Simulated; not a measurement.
# Timings for CH5BTe: B97M-V and PBE0

CH5BTe has 8 atoms, and is taken here with a charge of +1 and with spin multiplicity 2. A run at the PBE0/def2-TZVPD level (178 basis functions) finished in 21 s, on 1 thread of an Arm Neoverse N1.

Neighbour distances include: B–Te 2.13 Å, B–C 1.56 Å, Te–H 1.67 Å, C–H 1.10 Å. Single point, run with an electronic-structure code. Settings: def2-TZVPD (178 functions); unrestricted; core potential. PBE0 took 21 s on 1 thread of an Arm Neoverse N1. Result: energy −333.60962 hartree.

Another geometry was used too. Neighbour distances include: B–Te 2.12 Å, B–C 1.55 Å, Te–H 1.66 Å, C–H 1.09 to 1.10 Å. Single point with forces, computed with an electronic-structure code. Settings: def2-mTZVP (89 functions); unrestricted; core potential. B97M-V took 8.5 s on 2 threads of an Intel Xeon 6975P-C (Granite Rapids). Result: energy −333.67560 hartree.

The PBE0/def2-TZVPD run was launched with `dft run input.yaml --threads 1 --pin off --max-ram 2610MiB --events-out events.jsonl --progress --plain --runs-dir runs`.

Times are wall-clock times, each measured once on a host shared with other jobs, which makes it rough. The times of the program are those of a development build of December 2026. Unless noted, its times include a search for a lower state from other starts. Results belong to these settings; their convergence is not shown here.
